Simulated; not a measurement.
CH3BLi2 at 2 levels of theory: results, times and hardware

CH3BLi2 has 7 atoms, and is taken here as neutral and with spin multiplicity 1. A run at the r²SCAN-D4/def2-SVP level (61 basis functions) took 1.0 s, on 2 threads of an Arm Neoverse V2. Every run below took under ten seconds.

Neighbour distances include: B–C 1.35 Å, Li–C 1.96 to 2.14 Å, Li–B 2.22 to 2.25 Å, C–H 1.08 Å. Single points, computed with an electronic-structure code. Each one ran with 2 threads of an Arm Neoverse V2.

Method     Basis                    Energy (hartree)  Wall time  Notes
r²SCAN-D4  def2-SVP (61 functions)  −79.59693         1.0 s      no search from other starts
HF         STO-3G (23 functions)    −78.09697         0.08 s

No cost ratio is given, since the runs differ in settings.

The r²SCAN-D4/def2-SVP run was launched with:
    dft run input.yaml --threads 2 --pin off --max-ram 4350MiB --events-out events.jsonl --progress --plain --runs-dir runs

Times are wall-clock times, each measured once on a shared host, where other jobs can slow it. The times of the program are those of a development build of December 2026. Unless noted, its times include a search for a lower state from other starts. The results hold for the settings shown, and need not be converged.
